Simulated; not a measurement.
# C2H7BO2 at 2 levels of theory: results, times and hardware

C2H7BO2 (SMILES BOCOC) has 12 atoms, and is taken here as neutral and with spin multiplicity 1. A run at the r²SCAN-D4/def2-SVP level (105 basis functions) took 3.0 s, on 2 threads of an Intel Xeon at 2.5 GHz (Skylake/Cascade Lake).

Neighbour distances: C–O 1.39 to 1.41 Å, B–O 1.33 Å, C–H 1.09 to 1.11 Å, B–H 1.17 to 1.18 Å. Single points, run with an electronic-structure code. Each one ran with 2 threads of an Intel Xeon at 2.5 GHz (Skylake/Cascade Lake).
- r²SCAN-D4 (def2-SVP, 105 functions; no search from other starts): 3.0 s; energy −255.38811 hartree
- HF (STO-3G, 32 functions): 0.61 s; energy −250.98312 hartree

No ratio is drawn from the two times, since the runs differ in settings.

The r²SCAN-D4/def2-SVP run was launched with `dft run input.yaml --threads 2 --pin off --max-ram 4350MiB --events-out events.jsonl --progress --plain --runs-dir runs`.

Times are wall-clock times, each measured once on a host shared with other jobs, which makes it rough. The times of the program are those of a development build of December 2026. Unless noted, its times include a search for a lower state from other starts. Results belong to these settings; their convergence is not shown here.
